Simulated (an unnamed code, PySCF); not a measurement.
# What PBE and CCSD(T) cost for C6H8

C6H8 (SMILES C=C(C)C#CC) has 14 atoms, and is taken here as neutral and with spin multiplicity 1. A run at the CCSD(T)/def2-TZVPP level (298 basis functions) needed 18 min in the unnamed code, on 4 threads of an Arm Neoverse V1.

Neighbour distances: C–C 1.21 to 1.50 Å, C–H 1.08 to 1.09 Å. Single points, run with the unnamed code. Each one ran with 4 threads of an Arm Neoverse V1.

| Method | Basis | Energy (hartree) | Correlation energy (hartree) | HOMO–LUMO gap (eV) | Dipole (D) | Wall time | Notes |
| --- | --- | --- | --- | --- | --- | --- | --- |
| PBE-D4 | def2-TZVPP (298 functions) | −233.15130 | – | 4.18 | 0.82 | 3.3 s | also forces |
| r²SCAN-D4 | def2-TZVPP (298 functions) | −233.31761 | – | 4.53 | 0.85 | 5.5 s | also forces |
| B3LYP-D4 | def2-TZVPP (298 functions) | −233.49110 | – | 5.73 | 0.75 | 6.5 s | also forces |
| PBE0-D4 | def2-TZVPP (298 functions) | −233.17780 | – | 6.14 | – | 3.8 s |  |
| ωB97X-V | def2-TZVPP (298 functions) | −233.38991 | – | 10.50 | – | 9.5 s |  |
| B2PLYP | def2-TZVPP (298 functions) | −233.24790 | – | – | – | 8.0 s | 6 frozen orbitals |
| MP2 | def2-QZVPP (582 functions) | −232.92088 | −1.03047 | – | – | 40 s | 6 frozen orbitals |
| CCSD(T) | def2-TZVPP (298 functions) | −232.93985 | −1.05952 | – | – | 18 min | 6 frozen orbitals |

With matching settings and hardware, r²SCAN-D4/def2-TZVPP took about 1.7 times as long as PBE-D4/def2-TZVPP, and B3LYP-D4/def2-TZVPP about 2.0 times. No ratio to PBE-D4/def2-TZVPP is drawn for the other higher levels, since the runs differ in settings.

Another geometry was used too. Neighbour distances: C–C 1.20 to 1.50 Å, C–H 1.08 to 1.09 Å. NMR calculations with field gradients, run with PySCF 2.14.0 (with in-house routines). Settings: pcSseg-1 (142 functions); density fitting. Hardware for each run: 1 thread of an Arm Neoverse N1.

| Method | Mean C shielding (ppm) | Mean H shielding (ppm) | HOMO–LUMO gap (eV) | Notes |
| --- | --- | --- | --- | --- |
| PBE | 103.2 | 28.58 | 4.28 | continuum solvent, water; also a triplet excitation |
| PBE0 | 107.0 | 28.80 | 6.24 |  |

The CCSD(T)/def2-TZVPP run was launched with `dft run in.yaml --threads 4 --pin off --events-out ev --progress --plain --max-ram 10444MiB`.

Each time is the wall time of a single run on a shared host, where other jobs can slow it. The unnamed code was a development build of December 2026, and later builds may differ in speed. Unless noted, its times include a search for a lower state from other starts. Results belong to these settings; their convergence is not shown here.
